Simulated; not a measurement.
# C3H7NSe at 8 levels of theory: results, times and hardware

C3H7NSe (SMILES CN=C[Se]C) has 12 atoms, and is taken here as neutral and with spin multiplicity 1. A run at the CCSD(T)/def2-TZVPP level (270 basis functions) took 1.7 min, on 4 threads of an AMD EPYC 9R45 (Zen 5). Every run below took under five minutes.

Neighbour distances: C–Se 1.92 to 1.94 Å, C–N 1.25 to 1.44 Å, C–H 1.09 to 1.10 Å. Single points, computed with an electronic-structure code. Hardware for each run: 4 threads of an AMD EPYC 9R45 (Zen 5).

| Method | Basis | Energy (hartree) | Correlation energy (hartree) | HOMO–LUMO gap (eV) | Dipole (D) | Wall time | Notes |
| --- | --- | --- | --- | --- | --- | --- | --- |
| PBE-D4 | def2-TZVPP (270 functions) | −2574.30275 | – | 4.26 | 1.73 | 1.2 s | also forces |
| r²SCAN-D4 | def2-TZVPP (270 functions) | −2574.76705 | – | 4.66 | 1.79 | 1.9 s | also forces |
| PBE0-D4 | def2-TZVPP (270 functions) | −2574.39271 | – | 6.33 | – | 1.4 s |  |
| ωB97M-V | def2-TZVPP (270 functions) | −2574.65671 | – | 10.56 | 1.81 | 4.8 s | also forces |
| ωB97X-V | def2-TZVPP (270 functions) | −2574.60378 | – | 10.78 | – | 3.4 s |  |
| B2PLYP | def2-TZVPP (270 functions) | −2574.34586 | – | – | – | 2.8 s | 13 frozen orbitals |
| MP2 | def2-QZVPP (527 functions) | −2573.40255 | −1.34165 | – | – | 13 s | 13 frozen orbitals |
| CCSD(T) | def2-TZVPP (270 functions) | −2573.07770 | −1.07225 | – | – | 1.7 min | 13 frozen orbitals |

On like hardware and at like settings, r²SCAN-D4/def2-TZVPP took about 1.6 times as long as PBE-D4/def2-TZVPP, and ωB97M-V/def2-TZVPP about 4.0 times. No ratio to PBE-D4/def2-TZVPP is drawn for the other higher levels, since the runs differ in settings.

The CCSD(T)/def2-TZVPP run was launched with `dft run in.yaml --threads 4 --pin off --events-out ev --progress --plain --max-ram 10444MiB`.

Times are wall-clock times, each measured once on a host shared with other jobs, which makes it rough. The program was a development build of December 2026, and later builds may differ in speed. Unless noted, its times include a search for a lower state from other starts. The results hold for the settings shown, and need not be converged.
